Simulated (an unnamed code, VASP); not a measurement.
# How long does r²SCAN take for InBiS3?

The system is a crystal of composition InBiS3. A relaxation of cell and atoms at the r²SCAN+rVV10 level (10 atoms, 4×6×2 k mesh) finished in 3.0 min in the unnamed code, on 4 threads of an Arm Neoverse V1.

Starting cell: 10 atoms, space group P2_1/m, edges of 6.548, 3.875 and 9.838 Å, angles of 90°, 90.7° and 90°, 24.96 Å³ per atom. Relaxation of cell and atoms, computed with the unnamed code. Settings: plane waves to 500 eV with PAW; a 4×6×2 k mesh; no spin polarisation. r²SCAN+rVV10 took 3.0 min on 4 threads of an Arm Neoverse V1. Result: relaxed volume 24.87 Å³/atom, gap 1.64 eV.

The cell is the same as at the start above. Single point with forces and stress, computed with VASP 6.6.1. Settings: plane waves to 500 eV with PAW (Bi_d, In_d, S); a 4×6×2 k mesh; no spin polarisation. PBEsol result: gap 1.28 eV, pressure 0.0 GPa, largest force 0.012 eV/Å.

The r²SCAN+rVV10 run was launched with `dft run input.yaml --threads 4 --pin off --max-ram 4608MiB --backend cpu --events-out ev --progress --plain --runs-dir out`.

Times are wall-clock times, each measured once on a shared host, where other jobs can slow it. The times of the unnamed code are those of a development build of December 2026. Gaps are read on the k mesh, which can miss the band edges. Results belong to these settings; their convergence is not shown here.
